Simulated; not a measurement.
# How long does CCSD(T) take for CH4SiSn?

CH4SiSn has 7 atoms, and is taken here as neutral and with spin multiplicity 1. A run at the CCSD(T)/def2-TZVPP level (179 basis functions) needed 61 s, on 2 threads of an Arm Neoverse V1.

Neighbour distances include: Sn–Si 2.85 Å, Sn–C 2.01 Å, Si–C 1.80 Å, Si–H 1.49 to 1.56 Å. Single points, run with an electronic-structure code. Settings: def2-TZVPP (179 functions); core potential. Each run used 2 threads of an Arm Neoverse V1.

| Method | Energy (hartree) | Correlation energy (hartree) | HOMO–LUMO gap (eV) | Wall time | Notes |
| --- | --- | --- | --- | --- | --- |
| PBE-D4 | −544.07813 | – | – | 2.3 s |  |
| r²SCAN-D4 | −544.30900 | – | – | 5.5 s |  |
| B3LYP-D4 | −544.38957 | – | – | 2.9 s |  |
| PBE0-D4 | −544.11604 | – | 4.20 | 3.3 s |  |
| ωB97M-V | −544.18181 | – | – | 11 s |  |
| CCSD(T) | −543.10057 | −0.65444 | – | 61 s | 10 frozen orbitals |

At the same numerical settings on the same kind of machine, r²SCAN-D4 took about 2.4 times as long as PBE-D4, ωB97M-V about 4.8 times and CCSD(T) about 26 times.

The CCSD(T) run was launched with `dft run in.yaml --threads 2 --pin off --events-out ev --progress --plain --max-ram 4352MiB`.

Each time is the wall time of a single run on a host shared with other jobs, which makes it rough. The program was a development build of December 2026, and later builds may differ in speed. Unless noted, its times include a search for a lower state from other starts. The results hold for the settings shown, and need not be converged.
